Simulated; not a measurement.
# The cost of calculations on CH5OSi

CH5OSi has 8 atoms, and is taken here with a charge of +1 and with spin multiplicity 1. A geometry optimisation at the PBE0-D4/def2-TZVP level (129 basis functions) took 3.7 min, on 2 threads of an AMD EPYC. Every run below took under five minutes.

Neighbour distances at the start include: Si–O 2.01 Å, C–O 1.34 Å, Si–H 1.52 Å, O–H 0.99 Å. Geometry optimisation, run with an electronic-structure code. Settings: def2-TZVP (129 functions). PBE0-D4 took 3.7 min on 2 threads of an AMD EPYC. Result: energy −405.30942 hartree.

Neighbour distances at the start include: Si–O 1.72 Å, C–O 1.47 Å, Si–H 1.47 Å, O–H 0.97 Å. Geometry optimisation, run with an electronic-structure code. Settings: def2-SVP (71 functions). PBE-D4 took 65 s on 2 threads of an Intel Xeon Platinum 8259CL (Cascade Lake). Result: energy −405.04132 hartree.

The PBE0-D4/def2-TZVP run was launched with `dft run in.yaml --threads 2 --pin off --events-out ev --progress --plain --max-ram 4352MiB`.

Times are wall-clock times, each measured once on a shared host, where other jobs can slow it. The program was a development build of December 2026, and later builds may differ in speed. Unless noted, its times include a search for a lower state from other starts. Results belong to these settings; their convergence is not shown here.
